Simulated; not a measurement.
# Timings for C2HNaP2: HF and r²SCAN

C2HNaP2 has 6 atoms, and is taken here as neutral and with spin multiplicity 1. A run at the r²SCAN-D4/def2-SVP level (84 basis functions) took 5.4 s, on 1 thread of an Intel Xeon at 2.5 GHz (Skylake/Cascade Lake). Every run below took under ten seconds.

Neighbour distances include: P–P 2.16 Å, Na–P 2.66 Å, C–P 1.82 to 1.84 Å, Na–C 2.89 Å. Single points, computed with an electronic-structure code. Each run used 1 thread of an Intel Xeon at 2.5 GHz (Skylake/Cascade Lake).

| Method | Basis | Energy (hartree) | Wall time | Notes |
| --- | --- | --- | --- | --- |
| r²SCAN-D4 | def2-SVP (84 functions) | −921.25818 | 5.4 s | no search from other starts |
| HF | STO-3G (38 functions) | −908.89017 | 0.89 s |  |

No cost ratio is given, since the runs differ in settings.

The r²SCAN-D4/def2-SVP run was launched with `dft run input.yaml --threads 1 --pin off --max-ram 2610MiB --events-out events.jsonl --progress --plain --runs-dir runs`.

Times are wall-clock times, each measured once on a host shared with other jobs, which makes it rough. The program was a development build of December 2026, and later builds may differ in speed. Unless noted, its times include a search for a lower state from other starts. The results hold for the settings shown, and need not be converged.
